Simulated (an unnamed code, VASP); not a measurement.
# TbZn: results and run times by method

The system is a crystal of composition TbZn. A run at the HSE06 level (2 atoms, 3×3×3 k mesh) took 36 min in VASP, with 1 MPI rank on an Intel Xeon.

Cell: 2 atoms, space group Pm-3m, edges of 3.587 Å, angles of 90°, 23.07 Å³ per atom. Single point with populations, computed with VASP 6.6.1. Settings: plane waves to 520 eV with PAW (Tb, Zn); a 3×3×3 k mesh; spin-polarised. HSE06 took 36 min with 1 MPI rank on an Intel Xeon. Result: no gap, pressure −0.6 GPa, net moment 5.59 μB.

The time of HSE06 includes a first step with PBE, which took 47 s.

Another cell: 2 atoms, space group Pm-3m, edges of 3.566 Å, angles of 90°, 22.67 Å³ per atom. Single point with forces, stress and fields on a grid, run with the unnamed code. Settings: plane waves to 420 eV with PAW; an 8×8×8 k mesh; no spin polarisation; PBE. Result: no gap, pressure 0.9 GPa.

Each step of the HSE06 run was launched with `mpirun -np 1 vasp_std > vasp.out`.

Each time is the wall time of a single run on a host shared with other jobs, which makes it rough. The 3×3×3 mesh is coarse, and a denser one would cost more. Some runs may not have reached the lowest state. The results hold for the settings shown, and need not be converged.
